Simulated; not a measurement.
# Timings for C3H7FS: LDA, CCSD(T) and more

C3H7FS (SMILES CCC(F)S) has 12 atoms, and is taken here as neutral and with spin multiplicity 1. A run at the CCSD(T)/def2-TZVPP level (264 basis functions) needed 3.6 min, on 4 threads of an Arm Neoverse V1. Every run below took under five minutes.

Neighbour distances include: C–S 1.80 Å, C–F 1.38 Å, C–C 1.51 to 1.52 Å, S–H 1.34 Å. Single points, run with an electronic-structure code. Each one ran with 4 threads of an Arm Neoverse V1.

| Method | Basis | Energy (hartree) | Correlation energy (hartree) | HOMO–LUMO gap (eV) | Dipole (D) | Wall time | Notes |
| --- | --- | --- | --- | --- | --- | --- | --- |
| LDA | def2-TZVPP (264 functions) | −613.54182 | – | 5.47 | – | 1.4 s |  |
| revPBE-D4 | def2-TZVPP (264 functions) | −616.55273 | – | 5.55 | – | 2.1 s |  |
| B97M-V | def2-TZVPP (264 functions) | −616.53469 | – | 6.12 | – | 10 s |  |
| r²SCAN-D4 | def2-TZVPP (264 functions) | −616.52823 | – | 6.12 | 2.02 | 5.5 s | also forces |
| HSE06-D4 | def2-TZVPP (264 functions) | −616.27692 | – | 6.98 | – | 3.4 s |  |
| LC-ωPBE | def2-TZVPP (264 functions) | −616.43168 | – | 12.86 | – | 2.7 s |  |
| PBE0-D4 | def2-TZVPP (264 functions) | −616.29635 | – | 7.77 | – | 3.1 s |  |
| PBE-QIDH | def2-TZVPP (264 functions) | −616.17619 | – | – | – | 6.0 s | 9 frozen orbitals |
| MP2 | def2-QZVPP (508 functions) | −615.79220 | −1.02461 | – | – | 27 s | 9 frozen orbitals |
| RPA@PBE | def2-TZVPP (264 functions) | −616.24609 | −1.55684 | – | – | 6.0 s | 9 frozen orbitals |
| CCSD(T) | def2-TZVPP (264 functions) | −615.78520 | −1.03878 | – | – | 3.6 min | 9 frozen orbitals |

At the same numerical settings on the same kind of machine, PBE-QIDH/def2-TZVPP took about 4.5 times as long as LDA/def2-TZVPP, RPA@PBE/def2-TZVPP about 4.5 times and CCSD(T)/def2-TZVPP about 160 times. No ratio to LDA/def2-TZVPP is drawn for r²SCAN-D4/def2-TZVPP or MP2/def2-QZVPP, since the runs differ in settings.

The CCSD(T)/def2-TZVPP run was launched with `dft run in.yaml --threads 4 --pin off --events-out ev --progress --plain --max-ram 10444MiB`.

Times are wall-clock times, each measured once on a shared host, where other jobs can slow it. The times of the program are those of a development build of December 2026. Unless noted, its times include a search for a lower state from other starts. Results belong to these settings; their convergence is not shown here.
